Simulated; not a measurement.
The cost of calculations on CH5AlFO

CH5AlFO (SMILES [CH3][Al]([OH2+])[F]) has 9 atoms, and is taken here with a charge of +1 and with spin multiplicity 1. A run at the CCSD(T)/def2-TZVP level (160 basis functions) took 27 s, on 2 threads of an AMD EPYC 7R43 (Zen 3). Every run below took under a minute.

Neighbour distances include: Al–F 1.65 Å, Al–O 1.90 Å, Al–C 1.91 Å, O–H 0.98 Å. Single points, computed with an electronic-structure code. Each run used 2 threads of an AMD EPYC 7R43 (Zen 3).

Method   Basis                       Energy (hartree)  Correlation energy (hartree)  HOMO–LUMO gap (eV)  Wall time  Notes
PBE0     def2-TZVPD (205 functions)  −458.22911        –                             8.30                4.8 s      also forces
CCSD(T)  def2-TZVP (160 functions)   −457.76029        −0.77913                      –                   27 s       8 frozen orbitals

No cost ratio is given, since the runs differ in settings.

Another geometry was used too. Neighbour distances include: Al–F 1.64 Å, Al–O 1.86 Å, Al–C 1.95 Å, O–H 0.97 to 0.98 Å. Single point, run with an electronic-structure code. Settings: def2-SVP (85 functions); no search from other starts. r²SCAN-D4 took 1.6 s on 2 threads of an AMD EPYC 7R43 (Zen 3). Result: energy −458.08800 hartree, HOMO–LUMO gap 7.16 eV.

The CCSD(T)/def2-TZVP run was launched with:
    dft run input.yaml --threads 2 --pin off --max-ram 4350MiB --events-out events.jsonl --progress --plain --runs-dir runs

Each time is the wall time of a single run on a shared host, where other jobs can slow it. The times of the program are those of a development build of December 2026. Unless noted, its times include a search for a lower state from other starts. The results hold for the settings shown, and need not be converged.
